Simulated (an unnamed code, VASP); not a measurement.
# The cost of calculations on BaSrI4

The system is a crystal of composition BaSrI4. A run at the HSE06 level (6 atoms, 4×4×2 k mesh) took 2.7 min in the unnamed code, on 4 threads of an Arm Neoverse V1.

Cell: 6 atoms, space group P4/mmm, edges of 5.780, 5.780 and 8.205 Å, angles of 90°, 45.68 Å³ per atom. Single points with forces and stress, computed with the unnamed code. Settings: no spin polarisation.
- PBE (plane waves to 420 eV with PAW; 4×4×2 mesh): 9.8 s on 4 threads of an Intel Xeon at 2.5 GHz (Skylake/Cascade Lake); gap 3.12 eV, pressure 0.2 GPa
- r²SCAN (plane waves to 500 eV with PAW; 4×4×4 mesh; also bands on a path): 13 s on 4 threads of an Arm Neoverse V1; gap 3.53 eV, pressure 0.0 GPa
- HSE06 (plane waves to 420 eV with PAW; 4×4×2 mesh; also bands on a path): 2.7 min on 4 threads of an Arm Neoverse V1; gap 4.01 eV, pressure −0.1 GPa
- PBE0 (plane waves to 420 eV with PAW; 4×4×2 mesh; also bands on a path): 2.7 min on 4 threads of an Arm Neoverse V1; gap 4.70 eV, pressure −0.1 GPa

No ratio to PBE is drawn for r²SCAN, HSE06 or PBE0, since the runs differ in hardware and settings. From PBE to HSE06 the gap goes from 3.12 to 4.01 eV.

Starting cell: 6 atoms, space group P4/mmm, edges of 5.671, 5.671 and 8.050 Å, angles of 90°, 43.14 Å³ per atom. Relaxation of cell and atoms, computed with VASP 6.6.1. Settings: plane waves to 550 eV with PAW (Ba_sv, I, Sr_sv); a 4×4×4 k mesh; no spin polarisation; r²SCAN+rVV10. Result: relaxed volume 44.94 Å³/atom, gap 3.38 eV.

r²SCAN+rVV10 includes a first relaxation with PBE.

The HSE06 run was launched with `dft run input.yaml --threads 4 --pin off --max-ram 5529MiB --backend cpu --events-out ev --progress --plain --runs-dir out`.

Times are wall-clock times, each measured once on a host shared with other jobs, which makes it rough. The times of the unnamed code are those of a development build of December 2026. Gaps are read on the k mesh, which can miss the band edges. Results belong to these settings; their convergence is not shown here.
